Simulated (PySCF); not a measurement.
The cost of calculations on C3H5BClP

C3H5BClP (SMILES PBC1C=C1Cl) has 11 atoms, and is taken here as neutral and with spin multiplicity 1. An NMR calculation at the B3LYP/pcSseg-2 level (300 basis functions) finished in 42 s in PySCF, on 1 thread of an Arm Neoverse V1. Every run below took under a minute.

Neighbour distances include: C–Cl 1.68 Å, B–P 1.88 Å, C–C 1.28 to 1.56 Å, B–C 1.55 Å. NMR calculations, run with PySCF 2.14.0 (with in-house routines). Settings: pcSseg-2 (300 functions); density fitting. Hardware for each run: 1 thread of an Arm Neoverse V1.

Method    Mean C shielding (ppm)  Mean H shielding (ppm)  HOMO–LUMO gap (eV)  Wall time
BP86      85.5                    26.42                   3.46                51 s
PBE       85.5                    26.33                   3.44                53 s
B3LYP     85.6                    26.70                   5.04                42 s
PBE0      91.1                    26.46                   5.43                42 s
mPW1PW91  90.5                    26.54                   5.46                42 s

On like hardware and at like settings, PBE0 took about 0.79 times as long as PBE. A ratio under one can come from fewer iterations or a quieter host.

Times are wall-clock times, each measured once on a shared host, where other jobs can slow it. The results hold for the settings shown, and need not be converged.
